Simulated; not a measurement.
# The cost of calculations on C2H10NSi

C2H10NSi (SMILES C[NH2+][SiH2]C) has 14 atoms, and is taken here with a charge of +1 and with spin multiplicity 1. A run at the CCSD(T)/def2-SVP level (110 basis functions) took 8.1 s, on 2 threads of an Arm Neoverse V2. Every run below took under ten seconds.

Neighbour distances include: Si–N 1.91 Å, Si–C 1.85 Å, C–N 1.49 Å, Si–H 1.48 Å. Single points, run with an electronic-structure code. Each one ran with 2 threads of an Arm Neoverse V2.
- MP2 (def2-TZVPP, 275 functions; 8 frozen orbitals): 6.6 s; energy −425.51122 hartree, correlation energy −0.69386 hartree
- CCSD(T) (def2-SVP, 110 functions; 8 frozen orbitals): 8.1 s; energy −425.20433 hartree, correlation energy −0.64358 hartree

No ratio is drawn from the two times, since the runs differ in settings.

Another geometry was used too. Neighbour distances include: Si–N 1.94 Å, Si–C 1.88 Å, C–N 1.47 Å, Si–H 1.46 Å. Single point, computed with an electronic-structure code. Settings: def2-SVP (110 functions); no search from other starts. r²SCAN-D4 took 1.9 s on 2 threads of an Arm Neoverse V2. Result: energy −425.95126 hartree.

The CCSD(T)/def2-SVP run was launched with `dft run input.yaml --threads 2 --pin off --max-ram 4350MiB --events-out events.jsonl --progress --plain --runs-dir runs`.

Times are wall-clock times, each measured once on a host shared with other jobs, which makes it rough. The program was a development build of December 2026, and later builds may differ in speed. Unless noted, its times include a search for a lower state from other starts. Results belong to these settings; their convergence is not shown here.
